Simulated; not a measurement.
# Timings for Ga2Se2: PBE, HSE06 and more

The system is a slab of composition Ga2Se2. A run at the HSE06 level (4 atoms, 6×6×1 k mesh) needed 16 min, on 2 threads of an Arm Neoverse V1.

Cell: 4 atoms, edges of 3.770, 3.770 and 35.590 Å, angles of 90°, 90° and 120°. Single points with bands on a path, computed with an electronic-structure code. Settings: plane waves to 420 eV with PAW; a 6×6×1 k mesh; no spin polarisation.

| Method | Gap (eV) | Wall time | Hardware | Notes |
| --- | --- | --- | --- | --- |
| PBE-D3(BJ) | 2.06 | 7.4 s | 2 threads, Arm Neoverse V1 | also forces and stress |
| HSE06 | 2.98 | 16 min | 2 threads, Arm Neoverse V1 | also fields on a grid |
| PBE0 | 3.65 | 34 min | 2 threads, Arm Neoverse N1 | also fields on a grid |

No ratio to PBE-D3(BJ) is drawn for HSE06 or PBE0, since the runs differ in hardware or settings. The gap is 0.92 eV wider with HSE06 than with PBE-D3(BJ).

The HSE06 run was launched with `dft run input.yaml --threads 2 --pin off --max-ram 5120MiB --backend cpu --events-out ev --progress --plain --runs-dir out`.

Each time is the wall time of a single run on a host shared with other jobs, which makes it rough. The program was a development build of December 2026, and later builds may differ in speed. Gaps lie between the cell's highest filled and lowest empty level on the k mesh. The results hold for the settings shown, and need not be converged.
